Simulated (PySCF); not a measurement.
# What CAM-B3LYP and PBE0 cost for C4H12BN

C4H12BN (SMILES [BH3-][NH2+]CCC=C) has 18 atoms, and is taken here as neutral and with spin multiplicity 1. An NMR calculation at the PBE0/pcSseg-1 level (162 basis functions) took 18 s in PySCF, on 1 thread of an Arm Neoverse V1. Every run below took under a minute.

Neighbour distances include: C–N 1.47 Å, B–N 1.63 Å, C–C 1.34 to 1.53 Å, N–H 1.02 to 1.03 Å. NMR calculations, run with PySCF 2.14.0 (with in-house routines). Settings: pcSseg-1 (162 functions); density fitting. Each one ran with 1 thread of an Arm Neoverse V1.
- CAM-B3LYP: 23 s; mean C shielding 93.5 ppm, mean H shielding 28.13 ppm, HOMO–LUMO gap 9.92 eV
- PBE0 (continuum solvent, dimethylsulfoxide): 18 s; mean C shielding 96.7 ppm, mean H shielding 28.02 ppm, HOMO–LUMO gap 7.78 eV

No cost ratio is given, since the runs differ in settings.

Each time is the wall time of a single run on a host shared with other jobs, which makes it rough. Results belong to these settings; their convergence is not shown here.
